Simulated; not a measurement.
# What PBE and CCSD(T) cost for CH4FOSSi

CH4FOSSi (SMILES CO[Si](F)S) has 9 atoms, and is taken here as neutral and with spin multiplicity 2. A run at the CCSD(T)/def2-TZVPP level (233 basis functions) took 11 s, on one NVIDIA H100 GPU and 2 threads of an AMD EPYC 7R13 (Zen 3). Every run below took under five minutes.

Neighbour distances include: Si–S 2.14 Å, Si–F 1.59 Å, Si–O 1.63 Å, C–O 1.41 Å. Single points, run with an electronic-structure code. Settings: unrestricted.

| Method | Basis | Energy (hartree) | Correlation energy (hartree) | Dipole (D) | Wall time | Hardware | Notes |
| --- | --- | --- | --- | --- | --- | --- | --- |
| PBE-D4 | def2-TZVPP (233 functions) | −902.92570 | – | 2.13 | 5.5 s | 2 threads, AMD EPYC 7R13 (Zen 3) | also forces |
| r²SCAN-D4 | def2-TZVPP (233 functions) | −903.31837 | – | 2.19 | 11 s | 2 threads, AMD EPYC 7R13 (Zen 3) | also forces |
| B3LYP-D4 | def2-TZVPP (233 functions) | −903.51938 | – | 2.29 | 9.0 s | 2 threads, AMD EPYC 7R13 (Zen 3) | also forces |
| PBE0-D4 | def2-TZVPP (233 functions) | −902.98897 | – | – | 8.0 s | 2 threads, AMD EPYC 7R13 (Zen 3) |  |
| ωB97M-V | def2-TZVPP (233 functions) | −903.35607 | – | 2.29 | 23 s | 2 threads, AMD EPYC 7R13 (Zen 3) | also forces |
| B2PLYP | def2-TZVPP (233 functions) | −903.08386 | – | – | 11 s | 2 threads, AMD EPYC 7R13 (Zen 3) | 13 frozen orbitals |
| MP2 | def2-QZVPP (431 functions) | −902.22054 | −1.00799 | – | 6.0 s | 1 × NVIDIA H100 + 2 threads, AMD EPYC 7R13 (Zen 3) | 13 frozen orbitals |
| CCSD(T) | def2-TZVPP (233 functions) | −902.18308 | −1.00205 | – | 11 s | 1 × NVIDIA H100 + 2 threads, AMD EPYC 7R13 (Zen 3) | 13 frozen orbitals |

No ratio to PBE-D4/def2-TZVPP is drawn for the higher levels, because of different hardware or settings or searches for a lower state.

Neighbour distances at the start include: Si–S 2.17 Å, Si–F 1.61 Å, Si–O 1.61 Å, C–O 1.39 Å. Geometry optimisation, run with an electronic-structure code. Settings: def2-TZVP (191 functions); unrestricted. PBE0-D4 took 62 s on one NVIDIA H100 GPU and 2 threads of an AMD EPYC 7R13 (Zen 3). Result: energy −902.98714 hartree, dipole 2.28 D.

The CCSD(T)/def2-TZVPP run was launched with `dft run in.yaml --threads 2 --pin off --events-out ev --progress --plain --max-ram 32768MiB --backend cuda --devices 0, --max-vram 18GiB`.

Each time is the wall time of a single run on a shared host, where other jobs can slow it. Other jobs may have used the GPU too. The program was a development build of December 2026, and later builds may differ in speed. Unless noted, its times include a search for a lower state from other starts. The results hold for the settings shown, and need not be converged.
